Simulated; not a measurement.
# Ag2CdSiTe4 at 3 levels of theory: results, times and hardware

The system is a crystal of composition Ag2CdSiTe4. A run at the r²SCAN level (8 atoms, 6×6×6 k mesh) took 58 s, on 2 threads of an Arm Neoverse V1.

Cell: 8 atoms, space group I-42m, edges of 7.756 Å, angles of 132°, 132° and 70.2°, 31.58 Å³ per atom. Single points with forces and stress, run with an electronic-structure code. Settings: a 6×6×6 k mesh; no spin polarisation. Each one ran with 2 threads of an Arm Neoverse V1.

| Method | Basis | Gap (eV) | Pressure (GPa) | Largest force (eV/Å) | Wall time | Notes |
| --- | --- | --- | --- | --- | --- | --- |
| PBE | PAW, 420 eV | 0.27 | 1.1 | 0.114 | 37 s | also bands on a path |
| r²SCAN | PAW, 500 eV | 0.64 | 0.0 | 0.001 | 58 s |  |

No ratio is drawn from the two times, since the runs differ in settings.

Starting cell: 8 atoms, space group I-42m, edges of 7.641 Å, angles of 131.6°, 131.6° and 70.8°, 30.50 Å³ per atom. Relaxation of cell and atoms, computed with an electronic-structure code. Further output: fields on a grid. Settings: plane waves to 500 eV with PAW; a 6×6×6 k mesh; no spin polarisation. r²SCAN+rVV10 took 3.9 min on 4 threads of an Arm Neoverse V1. Result: relaxed volume 30.98 Å³/atom, gap 0.65 eV.

The r²SCAN run was launched with `dft run input.yaml --threads 2 --pin off --max-ram 3686MiB --backend cpu --events-out ev --progress --plain --runs-dir out`.

Each time is the wall time of a single run on a host shared with other jobs, which makes it rough. The program was a development build of December 2026, and later builds may differ in speed. Gaps are read on the k mesh, which can miss the band edges. The results hold for the settings shown, and need not be converged.
